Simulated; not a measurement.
Timings for BSiNH4F3: HF and r²SCAN

BSiNH4F3 (SMILES [NH3+]B[Si](F)(F)F) has 10 atoms, and is taken here with a charge of +1 and with spin multiplicity 1. A run at the r²SCAN-D4/def2-SVP level (108 basis functions) took 1.9 s, on 2 threads of an Intel Xeon Platinum 8375C (Ice Lake).

Neighbour distances include: Si–F 1.57 to 1.59 Å, B–Si 1.98 Å, B–N 1.51 Å, N–H 1.03 Å. Single points, run with an electronic-structure code. Hardware for each run: 2 threads of an Intel Xeon Platinum 8375C (Ice Lake).

Method     Basis                     Energy (hartree)  HOMO–LUMO gap (eV)  Wall time  Notes
r²SCAN-D4  def2-SVP (108 functions)  −670.34544        4.43                1.9 s      no search from other starts
HF         STO-3G (38 functions)     −660.04699        –                   0.26 s

No cost ratio is given, since the runs differ in settings.

The r²SCAN-D4/def2-SVP run was launched with:
    dft run input.yaml --threads 2 --pin off --max-ram 4350MiB --events-out events.jsonl --progress --plain --runs-dir runs

Times are wall-clock times, each measured once on a shared host, where other jobs can slow it. The times of the program are those of a development build of December 2026. Unless noted, its times include a search for a lower state from other starts. Results belong to these settings; their convergence is not shown here.
